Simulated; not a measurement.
# What BLYP and RPA@PBE cost for Ba4S3

Ba4S3 has 7 atoms, and is taken here with a charge of +1 and with spin multiplicity 2. A run at the RPA@PBE/def2-TZVP level (271 basis functions) needed 26 s, on 4 threads of an Arm Neoverse V2, building on an earlier run. Every run below took under a minute.

Neighbour distances: Ba–Ba 4.24 to 4.50 Å, Ba–S 2.88 to 2.96 Å. Single points, computed with an electronic-structure code. Settings: def2-TZVP (271 functions); unrestricted; no search from other starts; core potential; started from an earlier run. Each one ran with 4 threads of an Arm Neoverse V2.
- BLYP-D4: 18 s; energy −1296.76090 hartree
- revPBE-D4: 15 s; energy −1296.82878 hartree
- r²SCAN-D4: 36 s; energy −1296.83288 hartree
- PBE0-D4: 25 s; energy −1296.44944 hartree
- MP2 (15 frozen orbitals): 14 s; energy −1294.57962 hartree, correlation energy −1.18277 hartree
- RPA@PBE (15 frozen orbitals): 26 s; energy −1295.22580 hartree, correlation energy −1.91125 hartree

No ratio to BLYP-D4 is drawn for the higher levels, because of a start from an earlier run.

The RPA@PBE run was launched with `dft run in.yaml --threads 4 --pin off --events-out ev --progress --plain --max-ram 4787MiB`.

Each time is the wall time of a single run on a host shared with other jobs, which makes it rough. The times of the program are those of a development build of December 2026. Results belong to these settings; their convergence is not shown here.
